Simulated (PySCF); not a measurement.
# C4H7GeP at 2 levels of theory: results, times and hardware

C4H7GeP (SMILES [PH2][GeH]1[CH]=CC=[CH]1) has 13 atoms, and is taken here as neutral and with spin multiplicity 1. An NMR calculation at the PBE0/pcSseg-1 level (168 basis functions) took 40 s in PySCF, on 1 thread of an Arm Neoverse N1. Every run below took under five minutes.

Neighbour distances include: Ge–P 2.33 Å, Ge–C 1.94 Å, C–C 1.35 to 1.48 Å, Ge–H 1.54 Å. NMR calculations, computed with PySCF 2.14.0 (with in-house routines). Settings: density fitting. Each run used 1 thread of an Arm Neoverse N1.
- CAM-B3LYP (pcSseg-2, 348 functions): 3.0 min; mean C shielding 29.4 ppm, mean H shielding 26.19 ppm, HOMO–LUMO gap 7.53 eV
- PBE0 (pcSseg-1, 168 functions; also field gradients): 40 s; mean C shielding 38.3 ppm, mean H shielding 26.18 ppm, HOMO–LUMO gap 5.23 eV

No cost ratio is given, since the runs differ in settings.

Times are wall-clock times, each measured once on a host shared with other jobs, which makes it rough. The results hold for the settings shown, and need not be converged.
